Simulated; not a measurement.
# How long does B3LYP take for C6H7N?

C6H7N (SMILES Nc1ccccc1) has 14 atoms, and is taken here as neutral and with spin multiplicity 3, which need not be its ground state. A run at the B3LYP/6-31G* level (119 basis functions) finished in 37 s, on 1 thread of an Intel Xeon 6975P-C (Granite Rapids). Every run below took under a minute.

Neighbour distances: C–N 1.39 Å, C–C 1.38 to 1.40 Å, N–H 1.01 Å, C–H 1.08 to 1.09 Å. Single points, run with an electronic-structure code. Settings: unrestricted. Hardware for each run: 1 thread of an Intel Xeon 6975P-C (Granite Rapids).

| Method | Basis | Energy (hartree) | Wall time |
| --- | --- | --- | --- |
| HF | 3-21G (77 functions) | −284.01051 | 6.0 s |
| B3LYP | 6-31G* (119 functions) | −287.45142 | 37 s |

No cost ratio is given, since the runs differ in settings. ⟨S²⟩ of the unrestricted determinant reaches 2.32, against 2.00 for a pure spin state.

The B3LYP/6-31G* run was launched with `dft run input.yaml --threads 1 --pin off --max-ram 3480MiB --events-out events.jsonl --progress --plain --runs-dir runs`.

Times are wall-clock times, each measured once on a shared host, where other jobs can slow it. The times of the program are those of a development build of December 2026. Unless noted, its times include a search for a lower state from other starts. The results hold for the settings shown, and need not be converged.
